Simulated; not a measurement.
# TiCu4 at 8 levels of theory: results, times and hardware

TiCu4 has 5 atoms, and is taken here with a charge of −1 and with spin multiplicity 2. A run at the RPA@PBE/def2-TZVPD level (240 basis functions) finished in 22 s, on 4 threads of an Intel Xeon at 2.6 GHz, building on an earlier run. Every run below took under five minutes.

Neighbour distances: Cu–Cu 2.38 to 2.42 Å, Ti–Cu 2.56 to 2.74 Å. Single points, computed with an electronic-structure code. Settings: unrestricted; no search from other starts. Each one ran with 4 threads of an Intel Xeon at 2.6 GHz.

| Method | Basis | Energy (hartree) | Correlation energy (hartree) | Wall time | Notes |
| --- | --- | --- | --- | --- | --- |
| BLYP-D4 | def2-TZVPD (240 functions) | −7412.09855 | – | 25 s | started from an earlier run |
| PBE-D4 | def2-TZVPD (240 functions) | −7410.48838 | – | 42 s | started from an earlier run; also forces |
| r²SCAN-D4 | def2-TZVPD (240 functions) | −7411.56921 | – | 63 s | started from an earlier run |
| HF | STO-3G (90 functions) | −7321.64369 | – | 19 s |  |
| PBE0-D4 | def2-TZVPD (240 functions) | −7410.44681 | – | 37 s | started from an earlier run |
| r²SCAN0-D4 | def2-TZVPD (240 functions) | −7411.29971 | – | 88 s | started from an earlier run |
| MP2 | def2-TZVPD (240 functions) | −7406.23089 | −2.08599 | 46 s | 41 frozen orbitals; started from an earlier run |
| RPA@PBE | def2-TZVPD (240 functions) | −7406.61846 | −2.82956 | 22 s | 41 frozen orbitals; started from an earlier run |

No ratio to PBE-D4/def2-TZVPD is drawn for the higher levels, since the runs differ in settings. The highest filled level lies above zero in at least one run, where the extra charge is then held only by the finite basis. ⟨S²⟩ of the unrestricted determinant reaches 7.05, against 0.75 for a pure spin state.

The RPA@PBE/def2-TZVPD run was launched with `dft run in.yaml --threads 4 --pin off --events-out ev --progress --plain --max-ram 4787MiB`.

Each time is the wall time of a single run on a shared host, where other jobs can slow it. The times of the program are those of a development build of December 2026. Results belong to these settings; their convergence is not shown here.
